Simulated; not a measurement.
# What PBE and CCSD(T) cost for Be2Te2

Be2Te2 has 4 atoms, and is taken here as neutral and with spin multiplicity 3, which need not be its ground state. A run at the CCSD(T)/def2-TZVPP level (138 basis functions) took 46 s, on 4 threads of an Arm Neoverse V1, building on an earlier run.

Neighbour distances: Be–Te 2.28 Å, Be–Be 2.34 Å. Single points, computed with an electronic-structure code. Settings: unrestricted; no search from other starts; core potential; started from an earlier run. Hardware for each run: 4 threads of an Arm Neoverse V1.

| Method | Basis | Energy (hartree) | Correlation energy (hartree) | Wall time | Notes |
| --- | --- | --- | --- | --- | --- |
| BLYP-D4 | def2-TZVP (138 functions) | −565.47802 | – | 2.2 s |  |
| PBE-D4 | def2-TZVP (138 functions) | −565.52137 | – | 1.9 s |  |
| r²SCAN-D4 | def2-TZVP (138 functions) | −565.78457 | – | 5.0 s |  |
| HF | def2-TZVP (138 functions) | −563.32109 | – | 3.9 s |  |
| B3LYP-D4 | def2-TZVP (138 functions) | −565.77612 | – | 2.9 s |  |
| PBE0-D4 | def2-TZVP (138 functions) | −565.56252 | – | 2.7 s |  |
| r²SCAN0-D4 | def2-TZVP (138 functions) | −565.72600 | – | 5.5 s |  |
| MP2 | def2-TZVP (138 functions) | −564.34936 | −1.02824 | 3.7 s | 8 frozen orbitals |
| RPA@PBE | def2-TZVP (138 functions) | −564.68067 | −1.39830 | 4.1 s | 8 frozen orbitals |
| CCSD(T) | def2-TZVPP (138 functions) | −564.34852 | −1.02740 | 46 s | 8 frozen orbitals |

No ratio to PBE-D4/def2-TZVP is drawn for the higher levels, because of different settings or a start from an earlier run.

The CCSD(T)/def2-TZVPP run was launched with `dft run in.yaml --threads 4 --pin off --events-out ev --progress --plain --max-ram 3916MiB`.

Times are wall-clock times, each measured once on a shared host, where other jobs can slow it. The times of the program are those of a development build of December 2026. Results belong to these settings; their convergence is not shown here.
